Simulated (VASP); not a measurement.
# CH3: results and run times by method

The system is a periodic cell of composition CH3. A run at the r²SCAN level (4 atoms, 1×1×1 k mesh) took 23 min in VASP, with 1 MPI rank on an AMD EPYC (Zen 5).

Starting cell: 4 atoms, edges of 15.000, 15.500 and 16.000 Å, angles of 90°. Relaxations of the atoms, computed with VASP 6.6.1. Further output: populations. Settings: plane waves to 520 eV with PAW (C, H); a 1×1×1 k mesh; spin-polarised; symmetry off.

| Method | Gap (eV) | Net moment (μB) | Wall time | Hardware |
| --- | --- | --- | --- | --- |
| PBE | 2.52 | 1.00 | 2.0 h | 1 MPI rank, Intel Xeon (Emerald Rapids) |
| PBEsol | 2.37 | 1.00 | 86 min | 1 MPI rank, AMD EPYC (Zen 5) |

No cost ratio is given, since the runs differ in hardware.

Cell: 4 atoms, edges of 15.000, 15.500 and 16.000 Å, angles of 90°. Its atoms' positions may differ from those above. Single point with forces, stress and populations, computed with VASP 6.6.1. Settings: plane waves to 580 eV with PAW (C, H); a 1×1×1 k mesh; spin-polarised; symmetry off. r²SCAN took 23 min with 1 MPI rank on an AMD EPYC (Zen 5). Result: gap 3.88 eV, largest force 0.050 eV/Å, net moment 1.00 μB.

The time of r²SCAN includes a first step with PBE, which took 8.3 min.

Each step of the r²SCAN run was launched with `mpirun -np 1 vasp_gam > vasp.out`.

Each time is the wall time of a single run on a shared host, where other jobs can slow it. Gaps lie between the cell's highest filled and lowest empty level on the k mesh. The results hold for the settings shown, and need not be converged.
